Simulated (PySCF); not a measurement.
# The cost of calculations on C2H7NS2Si

C2H7NS2Si (SMILES N[SiH]1SCCS1) has 13 atoms, and is taken here as neutral and with spin multiplicity 1. A TDDFT calculation at the PBE0/def2-SVPD level (194 basis functions) finished in 35 s in PySCF, on 1 thread of an Arm Neoverse V1.

Neighbour distances include: Si–S 2.14 Å, C–S 1.83 Å, Si–N 1.71 Å, C–C 1.51 Å. TDDFT calculations with polarisability, run with PySCF 2.14.0 (with in-house routines). Settings: def2-SVPD (194 functions); density fitting. Each run used 1 thread of an Arm Neoverse V1.

| Method | Lowest singlet excitation (eV) | HOMO–LUMO gap (eV) | Wall time | Notes |
| --- | --- | --- | --- | --- |
| KT3 | 4.60 | 4.51 | 28 s | 3 singlets |
| PBE0 | 5.13 | 6.52 | 35 s | 6 singlets and 2 triplets; also fields on a grid |

No ratio is drawn from the two times, since the runs differ in settings.

Times are wall-clock times, each measured once on a shared host, where other jobs can slow it. The results hold for the settings shown, and need not be converged.
